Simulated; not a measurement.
# Timings for CH5GaInN: r²SCAN, CCSD(T) and more

CH5GaInN has 9 atoms, and is taken here as neutral and with spin multiplicity 1. A run at the CCSD(T)/def2-SVP level (111 basis functions) took 13 s, on 2 threads of an Intel Xeon 6975P-C (Granite Rapids).

Neighbour distances include: In–N 2.42 Å, Ga–N 2.15 Å, C–N 1.48 Å, N–H 1.04 Å. No bond of normal length joins CH4GaInN and H, which come within 1.94 Å. Single points, computed with an electronic-structure code. Settings: core potential. Each run used 2 threads of an Intel Xeon 6975P-C (Granite Rapids).

| Method | Basis | Energy (hartree) | Correlation energy (hartree) | HOMO–LUMO gap (eV) | Dipole (D) | Wall time | Notes |
| --- | --- | --- | --- | --- | --- | --- | --- |
| PBE0 | def2-TZVPD (229 functions) | −2210.53661 | – | 3.63 | 2.10 | 7.5 s | also forces |
| MP2 | def2-TZVPP (230 functions) | −2208.61868 | −0.89067 | – | – | 9.6 s | 15 frozen orbitals |
| CCSD(T) | def2-SVP (111 functions) | −2208.02700 | −0.65810 | – | – | 13 s | 15 frozen orbitals |

No ratio to PBE0/def2-TZVPD is drawn for MP2/def2-TZVPP or CCSD(T)/def2-SVP, since the runs differ in settings.

Another geometry was used too. Neighbour distances include: In–N 2.20 Å, Ga–N 2.35 Å, C–N 1.46 Å, N–H 1.02 Å. No bond of normal length joins CH4GaInN and H, which come within 1.98 Å. Single point, computed with an electronic-structure code. Settings: def2-SVP (111 functions); no search from other starts; core potential. r²SCAN-D4 took 1.4 s on 2 threads of an Intel Xeon 6975P-C (Granite Rapids). Result: energy −2210.51628 hartree, HOMO–LUMO gap 1.74 eV.

The CCSD(T)/def2-SVP run was launched with `dft run input.yaml --threads 2 --pin off --max-ram 4350MiB --events-out events.jsonl --progress --plain --runs-dir runs`.

Each time is the wall time of a single run on a shared host, where other jobs can slow it. The program was a development build of December 2026, and later builds may differ in speed. Unless noted, its times include a search for a lower state from other starts. Results belong to these settings; their convergence is not shown here.
